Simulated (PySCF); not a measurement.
# C4H3N: results and run times by method

C4H3N (SMILES [C-]#[N+]CC#C) has 8 atoms, and is taken here as neutral and with spin multiplicity 1. An NMR calculation at the PBE0/pcSseg-2 level (222 basis functions) took 19 s in PySCF, on 1 thread of an Arm Neoverse V1. Every run below took under a minute.

Neighbour distances: C–N 1.16 to 1.42 Å, C–C 1.20 to 1.46 Å, C–H 1.06 to 1.09 Å. NMR calculations, run with PySCF 2.14.0 (with in-house routines). Settings: pcSseg-2 (222 functions); density fitting. Each one ran with 1 thread of an Arm Neoverse V1.

| Method | Mean C shielding (ppm) | Mean H shielding (ppm) | HOMO–LUMO gap (eV) | Wall time | Notes |
| --- | --- | --- | --- | --- | --- |
| KT3 | 98.4 | 27.96 | 6.23 | 22 s |  |
| B97-2 | 92.9 | 28.16 | 8.14 | 13 s |  |
| PBE0 | 91.0 | 28.06 | 8.44 | 19 s | also field gradients and fields on a grid |
| ωB97X-D | 90.9 | 28.24 | 12.11 | 18 s |  |

With matching settings and hardware, ωB97X-D took about 0.81 times as long as KT3. A ratio under one can come from fewer iterations or a quieter host. No ratio to KT3 is drawn for PBE0, since the runs differ in settings.

Each time is the wall time of a single run on a shared host, where other jobs can slow it. The results hold for the settings shown, and need not be converged.
